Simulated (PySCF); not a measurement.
The cost of calculations on C3H9NOSi

C3H9NOSi (SMILES CN=CCO[SiH3]) has 15 atoms, and is taken here as neutral and with spin multiplicity 1. An NMR calculation at the PBE0/pcSseg-1 level (154 basis functions) took 15 s in PySCF, on 1 thread of an Arm Neoverse V1. Every run below took under a minute.

Neighbour distances include: Si–O 1.62 Å, C–O 1.39 Å, C–N 1.25 to 1.43 Å, C–C 1.50 Å. NMR calculations, run with PySCF 2.14.0 (with in-house routines). Settings: pcSseg-1 (154 functions); density fitting. Each run used 1 thread of an Arm Neoverse V1.

Method     Mean C shielding (ppm)  Mean H shielding (ppm)  HOMO–LUMO gap (eV)  Wall time  Notes
BP86       83.7                    26.87                   4.52                24 s       also field gradients and a triplet excitation
BHandHLYP  89.9                    27.33                   9.68                13 s
PBE0       89.4                    26.99                   7.09                15 s       also field gradients

No ratio to BP86 is drawn for BHandHLYP or PBE0, since the runs differ in settings.

Times are wall-clock times, each measured once on a host shared with other jobs, which makes it rough. Results belong to these settings; their convergence is not shown here.
